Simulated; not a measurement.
# Ga2SiH at 9 levels of theory: results, times and hardware

Ga2SiH has 4 atoms, and is taken here as neutral and with spin multiplicity 4, which need not be its ground state. A run at the RPA@PBE/cc-pVDZ level (77 basis functions) finished in 16 s, on 1 thread of an Intel Xeon at 2.6 GHz. Every run below took under a minute.

Neighbour distances: Ga–Si 2.53 Å, Si–H 1.53 Å. Single points, computed with an electronic-structure code. Settings: cc-pVDZ (77 functions); unrestricted. Each one ran with 1 thread of an Intel Xeon at 2.6 GHz.

| Method | Energy (hartree) | Correlation energy (hartree) | Wall time | Notes |
| --- | --- | --- | --- | --- |
| PBE | −4138.92057 | – | 10 s |  |
| revPBE | −4139.31728 | – | 12 s |  |
| r²SCAN | −4139.58743 | – | 21 s |  |
| HF | −4135.86646 | – | 28 s |  |
| B3LYP | −4139.76592 | – | 17 s |  |
| PBE0 | −4139.01636 | – | 19 s |  |
| ωB97M-V | −4139.40386 | – | 41 s |  |
| B2PLYP | −4138.67854 | – | 15 s | 33 frozen orbitals |
| RPA@PBE | −4136.16753 | −0.34942 | 16 s | 33 frozen orbitals |

No ratio to PBE is drawn for the higher levels, because of searches for a lower state.

The RPA@PBE run was launched with `dft run in.yaml --threads 1 --pin off --events-out ev --progress --plain --max-ram 2393MiB`.

Times are wall-clock times, each measured once on a shared host, where other jobs can slow it. The times of the program are those of a development build of December 2026. Unless noted, its times include a search for a lower state from other starts. The results hold for the settings shown, and need not be converged.
